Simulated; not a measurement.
GaSiH4OF at 2 levels of theory: results, times and hardware

GaSiH4OF has 8 atoms, and is taken here as neutral and with spin multiplicity 1. A run at the r²SCAN-D4/def2-SVP level (98 basis functions) finished in 5.4 s, on 1 thread of an Arm Neoverse N1.

Neighbour distances include: Ga–Si 2.73 Å, Ga–F 2.21 Å, Ga–O 1.89 Å, Si–F 1.77 Å. Single points, computed with an electronic-structure code. Each run used 1 thread of an Arm Neoverse N1.

Method     Basis                    Energy (hartree)  HOMO–LUMO gap (eV)  Wall time  Notes
r²SCAN-D4  def2-SVP (98 functions)  −2391.33396       6.00                5.4 s      no search from other starts
HF         STO-3G (41 functions)    −2360.74756       –                   0.71 s

No ratio is drawn from the two times, since the runs differ in settings.

The r²SCAN-D4/def2-SVP run was launched with:
    dft run input.yaml --threads 1 --pin off --max-ram 2610MiB --events-out events.jsonl --progress --plain --runs-dir runs

Times are wall-clock times, each measured once on a shared host, where other jobs can slow it. The times of the program are those of a development build of December 2026. Unless noted, its times include a search for a lower state from other starts. The results hold for the settings shown, and need not be converged.
